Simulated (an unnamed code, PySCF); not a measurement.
# How long does CCSD(T) take for C4H8F2Se?

C4H8F2Se (SMILES C[Se]C(C)C(F)F) has 15 atoms, and is taken here as neutral and with spin multiplicity 1. A run at the CCSD(T)/def2-SVP level (156 basis functions) took 34 s in the unnamed code, on 4 threads of an Intel Xeon Platinum 8375C (Ice Lake). Every run below took under a minute.

Neighbour distances: C–Se 1.95 to 1.97 Å, C–F 1.36 to 1.37 Å, C–C 1.52 Å, C–H 1.10 to 1.11 Å. Single points, computed with the unnamed code. Each run used 4 threads of an Intel Xeon Platinum 8375C (Ice Lake).

| Method | Basis | Energy (hartree) | Correlation energy (hartree) | Wall time | Notes |
| --- | --- | --- | --- | --- | --- |
| MP2 | def2-TZVPP (346 functions) | −2756.46054 | −1.46488 | 7.5 s | 15 frozen orbitals |
| CCSD(T) | def2-SVP (156 functions) | −2755.53167 | −1.25740 | 34 s | 15 frozen orbitals |

No cost ratio is given, since the runs differ in settings.

Another geometry was used too. Neighbour distances: C–Se 1.95 to 1.99 Å, C–F 1.35 to 1.36 Å, C–C 1.52 Å, C–H 1.09 to 1.10 Å. TDDFT calculation with polarisability and fields on a grid, run with PySCF 2.14.0 (with in-house routines). Settings: def2-SVPD (231 functions); density fitting; PBE0 (6 singlets and 2 triplets). Result: lowest singlet excitation 4.58 eV, HOMO–LUMO gap 6.14 eV.

Another geometry was used too. Neighbour distances: C–Se 1.96 to 1.99 Å, C–F 1.35 to 1.36 Å, C–C 1.52 Å, C–H 1.09 to 1.10 Å. Single point, computed with the unnamed code. Settings: def2-SVP (156 functions); no search from other starts. r²SCAN-D4 took 1.5 s on 4 threads of an Intel Xeon Platinum 8375C (Ice Lake). Result: energy −2757.72970 hartree.

The CCSD(T)/def2-SVP run was launched with `dft run input.yaml --threads 4 --pin off --max-ram 7830MiB --events-out events.jsonl --progress --plain --runs-dir runs`.

Each time is the wall time of a single run on a host shared with other jobs, which makes it rough. The times of the unnamed code are those of a development build of December 2026. Unless noted, its times include a search for a lower state from other starts. The results hold for the settings shown, and need not be converged.
